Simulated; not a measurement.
# What PBE and CCSD(T) cost for CH5GeO

CH5GeO has 8 atoms, and is taken here with a charge of +1 and with spin multiplicity 1. A run at the CCSD(T)/def2-TZVPP level (180 basis functions) needed 83 s, on 2 threads of an Arm Neoverse V1.

Neighbour distances: C–O 1.15 Å, Ge–H 1.52 to 1.81 Å, C–H 1.10 to 1.25 Å. Single points, computed with an electronic-structure code. Settings: def2-TZVPP (180 functions). Hardware for each run: 2 threads of an Arm Neoverse V1.

| Method | Energy (hartree) | Correlation energy (hartree) | HOMO–LUMO gap (eV) | Wall time | Notes |
| --- | --- | --- | --- | --- | --- |
| PBE-D4 | −2192.58429 | – | – | 2.2 s |  |
| r²SCAN-D4 | −2192.95675 | – | – | 4.7 s |  |
| B3LYP-D4 | −2193.08677 | – | – | 3.3 s |  |
| PBE0-D4 | −2192.63301 | – | 6.07 | 3.3 s |  |
| ωB97M-V | −2192.85280 | – | – | 11 s |  |
| CCSD(T) | −2191.40999 | −0.69779 | – | 83 s | 11 frozen orbitals |

On like hardware and at like settings, r²SCAN-D4 took about 2.1 times as long as PBE-D4, ωB97M-V about 4.8 times and CCSD(T) about 38 times.

The CCSD(T) run was launched with `dft run in.yaml --threads 2 --pin off --events-out ev --progress --plain --max-ram 4352MiB`.

Times are wall-clock times, each measured once on a host shared with other jobs, which makes it rough. The times of the program are those of a development build of December 2026. Unless noted, its times include a search for a lower state from other starts. The results hold for the settings shown, and need not be converged.
